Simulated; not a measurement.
# Mo2N2: results and run times by method

Mo2N2 has 4 atoms, and is taken here with a charge of +1 and with spin multiplicity 2. A run at the PBE0-D4/def2-TZVP level (142 basis functions) took 6.5 s, on 4 threads of an Arm Neoverse V2, building on an earlier run. Every run below took under a minute.

Neighbour distances: Mo–Mo 2.24 Å, Mo–N 1.66 to 2.76 Å. Single points, computed with an electronic-structure code. Settings: unrestricted; no search from other starts; core potential. Hardware for each run: 4 threads of an Arm Neoverse V2.

| Method | Basis | Energy (hartree) | Wall time | Notes |
| --- | --- | --- | --- | --- |
| PBE-D4 | def2-TZVP (142 functions) | −245.61063 | 2.0 s | started from an earlier run |
| r²SCAN-D4 | def2-TZVP (142 functions) | −245.65060 | 11 s | started from an earlier run |
| PBE0-D4 | def2-TZVP (142 functions) | −245.46507 | 6.5 s | started from an earlier run |
| ωB97M-V | def2-SVPD (108 functions) | −245.20141 | 16 s | also forces |

No ratio to PBE-D4/def2-TZVP is drawn for r²SCAN-D4/def2-TZVP, PBE0-D4/def2-TZVP or ωB97M-V/def2-SVPD, because of different settings or a start from an earlier run. ⟨S²⟩ of the unrestricted determinant reaches 1.09, against 0.75 for a pure spin state.

The PBE0-D4/def2-TZVP run was launched with `dft run in.yaml --threads 4 --pin off --events-out ev --progress --plain --max-ram 3916MiB`.

Each time is the wall time of a single run on a shared host, where other jobs can slow it. The times of the program are those of a development build of December 2026. Results belong to these settings; their convergence is not shown here.
